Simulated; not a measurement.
# The cost of calculations on LaZn2Al2

The system is a crystal of composition LaZn2Al2. A run at the r²SCAN level (10 atoms, 8×8×4 k mesh) needed 2.5 min, on 1 thread of an Intel Xeon at 2.5 GHz (Skylake/Cascade Lake). Every run below took under five minutes.

Cell: 10 atoms, space group P4/nmm, edges of 4.319, 4.319 and 10.821 Å, angles of 90°, 20.19 Å³ per atom. Single points with forces and stress, computed with an electronic-structure code. Settings: no spin polarisation. Hardware for each run: 1 thread of an Intel Xeon at 2.5 GHz (Skylake/Cascade Lake).

| Method | Basis | k mesh | Gap (eV) | Pressure (GPa) | Largest force (eV/Å) | Wall time |
| --- | --- | --- | --- | --- | --- | --- |
| PBE | PAW, 420 eV | 6×6×2 | none | −0.1 | 0.023 | 34 s |
| r²SCAN | PAW, 500 eV | 8×8×4 | none | −1.1 | 0.089 | 2.5 min |

No cost ratio is given, since the runs differ in settings.

The r²SCAN run was launched with `dft run input.yaml --threads 1 --pin off --max-ram 2560MiB --backend cpu --events-out ev --progress --plain --runs-dir out`.

Each time is the wall time of a single run on a host shared with other jobs, which makes it rough. The program was a development build of December 2026, and later builds may differ in speed. The results hold for the settings shown, and need not be converged.
